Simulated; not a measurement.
# How long does HSE06 take for Ga16CN15H?

The system is a supercell of composition Ga16CN15H with a charge of +1 per cell. A run at the HSE06 level (33 atoms, 1×1×1 shifted k mesh) took 90 s, on 8 threads of an AMD EPYC 7R43 (Zen 3), building on an earlier run.

Cell: 33 atoms, edges of 6.437, 6.437 and 10.487 Å, angles of 90°, 90° and 120°, 11.40 Å³ per atom. Single points with forces, computed with an electronic-structure code. Settings: a 1×1×1 shifted k mesh; spin-polarised; total moment held. Hardware for each run: 8 threads of an AMD EPYC 7R43 (Zen 3).

| Method | Basis | Gap (eV) | Largest force (eV/Å) | Net moment (μB) | Wall time | Notes |
| --- | --- | --- | --- | --- | --- | --- |
| LDA | PAW (an earlier set), 420 eV | 0.34 | 0.332 | 1.00 | 5.4 s |  |
| PBE | PAW (an earlier set), 550 eV | 0.46 | 0.023 | 1.00 | 6.8 s |  |
| r²SCAN | PAW (an earlier set), 500 eV | 0.81 | 0.315 | 1.00 | 11 s |  |
| HSE06 | PAW (an earlier set), 420 eV | 1.51 | 0.557 | 1.00 | 90 s | started from an earlier run; also populations, field gradients and analysis of states |

No ratio to PBE is drawn for r²SCAN or HSE06, since the runs differ in settings. The gap is 1.17 eV wider with HSE06 than with LDA. At one k point in this cell, the results of HSE06 may be off.

The HSE06 run was launched with `dft run input.yaml --threads 8 --pin off --max-ram 19783MiB --backend cpu --events-out ev --progress --plain --runs-dir out`.

Each time is the wall time of a single run on a host shared with other jobs, which makes it rough. The program was a development build of December 2026, and later builds may differ in speed. With spin, its times can include a search for a lower state. Gaps lie between the cell's highest filled and lowest empty level on the k mesh. The 1×1×1 mesh is coarse, and a denser one would cost more. Results belong to these settings; their convergence is not shown here.
